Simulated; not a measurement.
# WH3O4: results and run times by method

WH3O4 has 8 atoms, and is taken here with a charge of −1 and with spin multiplicity 3, which need not be its ground state. A run at the PBE0-D4/def2-TZVPD level (230 basis functions) needed 12 s, on 4 threads of an Intel Xeon Platinum 8259CL (Cascade Lake).

Neighbour distances: W–O 1.72 to 1.91 Å, O–H 0.97 Å. Single points, run with an electronic-structure code. Settings: def2-TZVPD (230 functions); unrestricted; no search from other starts; core potential. Hardware for each run: 4 threads of an Intel Xeon Platinum 8259CL (Cascade Lake).
- PBE-D4 (started from an earlier run): 14 s; energy −369.83838 hartree
- LC-ωPBE (started from an earlier run): 8.5 s; energy −369.92969 hartree
- PBE0-D4: 12 s; energy −369.75990 hartree

No ratio to PBE-D4 is drawn for LC-ωPBE or PBE0-D4, because of different settings or a start from an earlier run. The highest filled level lies above zero in at least one run, where the extra charge is then held only by the finite basis.

The PBE0-D4 run was launched with `dft run in.yaml --threads 4 --pin off --events-out ev --progress --plain --max-ram 4787MiB`.

Each time is the wall time of a single run on a shared host, where other jobs can slow it. The times of the program are those of a development build of December 2026. Results belong to these settings; their convergence is not shown here.
